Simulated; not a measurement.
# The cost of calculations on CH5BGe

CH5BGe has 8 atoms, and is taken here with a charge of +1 and with spin multiplicity 2. A run at the r²SCAN-D4/def2-SVP level (85 basis functions) took 1.4 s, on 2 threads of an Intel Xeon 6975P-C (Granite Rapids).

Neighbour distances: Ge–C 1.93 Å, B–C 1.49 Å, C–H 1.10 Å, B–H 1.17 Å. No bond of normal length joins CH3BGe, H and H, which come within 0.83 Å. Single points, computed with an electronic-structure code. Settings: unrestricted. Hardware for each run: 2 threads of an Intel Xeon 6975P-C (Granite Rapids).
- r²SCAN-D4 (def2-SVP, 85 functions; no search from other starts): 1.4 s; energy −2142.17515 hartree
- HF (STO-3G, 33 functions): 0.26 s; energy −2116.09131 hartree

No ratio is drawn from the two times, since the runs differ in settings.

The r²SCAN-D4/def2-SVP run was launched with `dft run input.yaml --threads 2 --pin off --max-ram 4350MiB --events-out events.jsonl --progress --plain --runs-dir runs`.

Each time is the wall time of a single run on a shared host, where other jobs can slow it. The times of the program are those of a development build of December 2026. Unless noted, its times include a search for a lower state from other starts. The results hold for the settings shown, and need not be converged.
